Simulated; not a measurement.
# What PBE and CCSD(T) cost for PbS2

PbS2 has 3 atoms, and is taken here with a charge of +1 and with spin multiplicity 2. A run at the CCSD(T)/def2-TZVPP level (134 basis functions) needed 14 s, on 4 threads of an Intel Xeon Platinum 8259CL (Cascade Lake), building on an earlier run. Every run below took under a minute.

Neighbour distances: Pb–S 2.27 Å. Single points, computed with an electronic-structure code. Settings: unrestricted; no search from other starts; core potential; started from an earlier run. Each run used 4 threads of an Intel Xeon Platinum 8259CL (Cascade Lake).

| Method | Basis | Energy (hartree) | Correlation energy (hartree) | Wall time | Notes |
| --- | --- | --- | --- | --- | --- |
| LDA | def2-TZVP (124 functions) | −985.97734 | – | 2.3 s |  |
| PBE-D4 | def2-TZVP (124 functions) | −988.67259 | – | 9.0 s | also forces |
| r²SCAN-D4 | def2-TZVP (124 functions) | −989.00217 | – | 11 s |  |
| PBE0-D4 | def2-TZVP (124 functions) | −988.68470 | – | 8.5 s |  |
| ωB97M-V | def2-TZVP (124 functions) | −988.83201 | – | 33 s |  |
| CCSD(T) | def2-TZVPP (134 functions) | −987.34756 | −0.72919 | 14 s | 14 frozen orbitals |

No ratio to PBE-D4/def2-TZVP is drawn for the higher levels, since the runs differ in settings. ⟨S²⟩ of the unrestricted determinant reaches 1.17, against 0.75 for a pure spin state. The T1 diagnostic reaches 0.049, so coupled cluster is less dependable here than usual.

The CCSD(T)/def2-TZVPP run was launched with `dft run in.yaml --threads 4 --pin off --events-out ev --progress --plain --max-ram 3916MiB`.

Times are wall-clock times, each measured once on a host shared with other jobs, which makes it rough. The times of the program are those of a development build of December 2026. Results belong to these settings; their convergence is not shown here.
